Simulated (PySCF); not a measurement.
Timings for C8H4F2: BLYP, PBE0 and more

C8H4F2 (SMILES C#CC(F)=C(C#C)C=CF) has 14 atoms, and is taken here as neutral and with spin multiplicity 1. An NMR calculation at the PBE0/3-21G level (98 basis functions) needed 8.7 s in PySCF, on 1 thread of an Arm Neoverse V1.

Neighbour distances: C–F 1.34 to 1.35 Å, C–C 1.20 to 1.45 Å, C–H 1.05 to 1.08 Å. NMR calculations, computed with PySCF 2.14.0 (with in-house routines). Settings: density fitting. Hardware for each run: 1 thread of an Arm Neoverse V1.

Method  Basis                         Mean C shielding (ppm)  Mean H shielding (ppm)  HOMO–LUMO gap (eV)  Wall time  Notes
BLYP    def2-SVP (160 functions)      83.3                    26.81                   2.80                30 s
PBE0    3-21G (98 functions)          108.3                   27.87                   4.59                8.7 s
ωB97X   ANO-RCC-VDZP (160 functions)  83.9                    26.16                   8.63                66 s       also field gradients

No ratio to BLYP/def2-SVP is drawn for PBE0/3-21G or ωB97X/ANO-RCC-VDZP, since the runs differ in settings.

Each time is the wall time of a single run on a shared host, where other jobs can slow it. Results belong to these settings; their convergence is not shown here.
